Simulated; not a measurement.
EuBi2: results and run times by method

The system is a crystal of composition EuBi2. A relaxation of cell and atoms at the r²SCAN level (6 atoms, 8×8×8 k mesh) took 11 min, on 4 threads of an Arm Neoverse V1.

Starting cell: 6 atoms, space group Cmcm, edges of 9.031, 9.031 and 4.588 Å, angles of 90°, 90° and 148.9°, 32.17 Å³ per atom. Relaxations of cell and atoms, computed with an electronic-structure code. Further output: populations. Settings: an 8×8×8 k mesh; spin-polarised. Each one ran with 4 threads of an Arm Neoverse V1.

Method  Basis        Relaxed volume (Å³/atom)  Gap (eV)  Net moment (μB)  Wall time
PBE     PAW, 420 eV  32.09                     none      13.77            5.1 min
r²SCAN  PAW, 500 eV  32.02                     none      13.85            11 min

No ratio is drawn from the two times, since the runs differ in settings.

The r²SCAN run was launched with:
    dft run input.yaml --threads 4 --pin off --max-ram 8192MiB --backend cpu --events-out ev --progress --plain --runs-dir out

Each time is the wall time of a single run on a host shared with other jobs, which makes it rough. The program was a development build of December 2026, and later builds may differ in speed. With spin, its times can include a search for a lower state. Some runs may not have reached the lowest state. The results hold for the settings shown, and need not be converged.
